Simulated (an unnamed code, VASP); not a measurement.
# The cost of calculations on SrAuO2

The system is a crystal of composition SrAuO2. A run at the HSE06 level (8 atoms, 4×4×4 k mesh) needed 2.3 min in the unnamed code, on 4 threads of an Arm Neoverse V1.

Cell: 8 atoms, space group C2/m, edges of 6.069, 6.069 and 3.624 Å, angles of 90°, 90° and 108.5°, 15.82 Å³ per atom. Single points with forces, stress and bands on a path, run with the unnamed code. Settings: no spin polarisation. Each run used 4 threads of an Arm Neoverse V1.

| Method | Basis | k mesh | Gap (eV) | Pressure (GPa) | Largest force (eV/Å) | Wall time | Notes |
| --- | --- | --- | --- | --- | --- | --- | --- |
| PBE | PAW, 420 eV | 4×4×8 | 1.50 | 3.3 | 0.206 | 9.0 s | also fields on a grid |
| r²SCAN | PAW, 500 eV | 4×4×8 | 1.83 | 0.0 | 0.004 | 15 s |  |
| HSE06 | PAW, 420 eV | 4×4×4 | 2.89 | −0.7 | 0.324 | 2.3 min |  |
| PBE0 | PAW, 420 eV | 4×4×4 | 3.58 | −0.8 | 0.338 | 2.2 min |  |

No ratio to PBE is drawn for r²SCAN, HSE06 or PBE0, since the runs differ in settings.

Starting cell: 8 atoms, space group C2/m, edges of 6.028, 6.028 and 3.600 Å, angles of 90°, 90° and 108.5°, 15.50 Å³ per atom. Relaxation of cell and atoms, computed with VASP 6.6.1. Settings: plane waves to 660 eV with PAW (Au, O, Sr_sv); a 4×4×6 k mesh; no spin polarisation; r²SCAN+rVV10. Result: relaxed volume 15.66 Å³/atom, gap 1.75 eV.

The HSE06 run was launched with `dft run input.yaml --threads 4 --pin off --max-ram 5529MiB --backend cpu --events-out ev --progress --plain --runs-dir out`.

Times are wall-clock times, each measured once on a host shared with other jobs, which makes it rough. The times of the unnamed code are those of a development build of December 2026. Gaps are read on the k mesh, which can miss the band edges. Results belong to these settings; their convergence is not shown here.
